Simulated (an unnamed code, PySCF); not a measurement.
# How long does PBE0 take for C3H6OS2?

C3H6OS2 (SMILES O=S1CCSC1) has 12 atoms, and is taken here as neutral and with spin multiplicity 1. An NMR calculation at the PBE0/pcSseg-1 level (146 basis functions) needed 14 s in PySCF, on 1 thread of an Arm Neoverse V1.

Neighbour distances: S–O 1.46 Å, C–S 1.80 to 1.88 Å, C–C 1.51 Å, C–H 1.09 Å. Single points, run with the unnamed code. Each one ran with 2 threads of an Arm Neoverse V2.

| Method | Basis | Energy (hartree) | Notes |
| --- | --- | --- | --- |
| r²SCAN-D4 | def2-SVP (122 functions) | −988.92753 | no search from other starts |
| HF | STO-3G (44 functions) | −975.75286 |  |

Neighbour distances: S–O 1.46 Å, C–S 1.80 to 1.88 Å, C–C 1.51 Å, C–H 1.09 Å. NMR calculation, computed with PySCF 2.14.0 (with in-house routines). Settings: pcSseg-1 (146 functions); density fitting. PBE0 took 14 s on 1 thread of an Arm Neoverse V1. Result: mean C shielding 128.2 ppm, mean H shielding 28.46 ppm, HOMO–LUMO gap 6.60 eV.

The r²SCAN-D4/def2-SVP run was launched with `dft run input.yaml --threads 2 --pin off --max-ram 4350MiB --events-out events.jsonl --progress --plain --runs-dir runs`.

Each time is the wall time of a single run on a shared host, where other jobs can slow it. The unnamed code was a development build of December 2026. Results belong to these settings; their convergence is not shown here.
